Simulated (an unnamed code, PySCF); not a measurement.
# What r²SCAN cost for C4H3F2NO2

C4H3F2NO2 (SMILES FC(F)Oc1cnoc1) has 12 atoms, and is taken here as neutral and with spin multiplicity 1.

Neighbour distances include: C–F 1.33 to 1.36 Å, N–O 1.34 Å, C–O 1.34 to 1.37 Å, C–N 1.30 Å. Single points, computed with the unnamed code. Hardware for each run: 4 threads of an Arm Neoverse V1.

| Method | Basis | Energy (hartree) | Wall time | Notes |
| --- | --- | --- | --- | --- |
| r²SCAN-D4 | def2-SVP (141 functions) | −558.35043 | 2.0 s | no search from other starts |
| HF | STO-3G (48 functions) | −548.81708 | 0.22 s |  |

No cost ratio is given, since the runs differ in settings.

Another geometry was used too. Neighbour distances include: C–F 1.32 to 1.35 Å, N–O 1.36 Å, C–O 1.33 to 1.37 Å, C–N 1.31 Å. TDDFT calculation with polarisability, run with PySCF 2.14.0 (with in-house routines). Settings: def2-SVPD (216 functions); density fitting; continuum solvent, dimethylsulfoxide; CAM-B3LYP (6 singlets). Result: lowest singlet excitation 6.09 eV, HOMO–LUMO gap 9.31 eV.

The r²SCAN-D4/def2-SVP run was launched with `dft run input.yaml --threads 4 --pin off --max-ram 7830MiB --events-out events.jsonl --progress --plain --runs-dir runs`.

Times are wall-clock times, each measured once on a shared host, where other jobs can slow it. The unnamed code was a development build of December 2026, and later builds may differ in speed. Unless noted, its times include a search for a lower state from other starts. Results belong to these settings; their convergence is not shown here.
